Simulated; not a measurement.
# BSiH2OF at 2 levels of theory: results, times and hardware

BSiH2OF (SMILES F[SiH]1BO1) has 6 atoms, and is taken here as neutral and with spin multiplicity 3, which need not be its ground state. A run at the B3LYP5/STO-3G level (26 basis functions) finished in 0.95 s, on 2 threads of an Arm Neoverse V1.

Neighbour distances include: Si–F 1.59 Å, Si–O 1.72 Å, B–Si 1.88 Å, B–O 1.35 Å. Single point, run with an electronic-structure code. Settings: STO-3G (26 functions); unrestricted. B3LYP5 took 0.95 s on 2 threads of an Arm Neoverse V1. Result: energy −484.15374 hartree.

Another geometry was used too. Neighbour distances include: Si–F 1.67 Å, Si–O 1.81 Å, B–Si 1.98 Å, B–O 1.42 Å. The geometry need not be a minimum. Single point, computed with an electronic-structure code. Settings: def2-TZVPP (163 functions); restricted open-shell. HF took 7.0 s on 2 threads of an Arm Neoverse V1. Result: energy −489.11436 hartree.

The B3LYP5/STO-3G run was launched with `dft run in.yaml --threads 2 --pin off --events-out ev --progress --plain --max-ram 4352MiB`.

Times are wall-clock times, each measured once on a host shared with other jobs, which makes it rough. The times of the program are those of a development build of December 2026. Unless noted, its times include a search for a lower state from other starts. Results belong to these settings; their convergence is not shown here.
